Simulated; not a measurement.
How long does r²SCAN take for Si2H2S?

Si2H2S (SMILES [SiH][SiH]=S) has 5 atoms, and is taken here as neutral and with spin multiplicity 1. A run at the r²SCAN-D4/def2-SVP level (64 basis functions) finished in 1.2 s, on 1 thread of an Intel Xeon at 2.6 GHz (Ice Lake). Every run below took under ten seconds.

Neighbour distances: Si–S 2.02 Å, Si–Si 2.26 Å, Si–H 1.47 to 1.51 Å. Single points, computed with an electronic-structure code. Each run used 1 thread of an Intel Xeon at 2.6 GHz (Ice Lake).

Method     Basis                    Energy (hartree)  Wall time  Notes
r²SCAN-D4  def2-SVP (64 functions)  −977.93491        1.2 s      no search from other starts
HF         STO-3G (29 functions)    −965.40854        0.16 s

No cost ratio is given, since the runs differ in settings.

The r²SCAN-D4/def2-SVP run was launched with:
    dft run input.yaml --threads 1 --pin off --max-ram 2610MiB --events-out events.jsonl --progress --plain --runs-dir runs

Each time is the wall time of a single run on a shared host, where other jobs can slow it. The times of the program are those of a development build of December 2026. Unless noted, its times include a search for a lower state from other starts. Results belong to these settings; their convergence is not shown here.
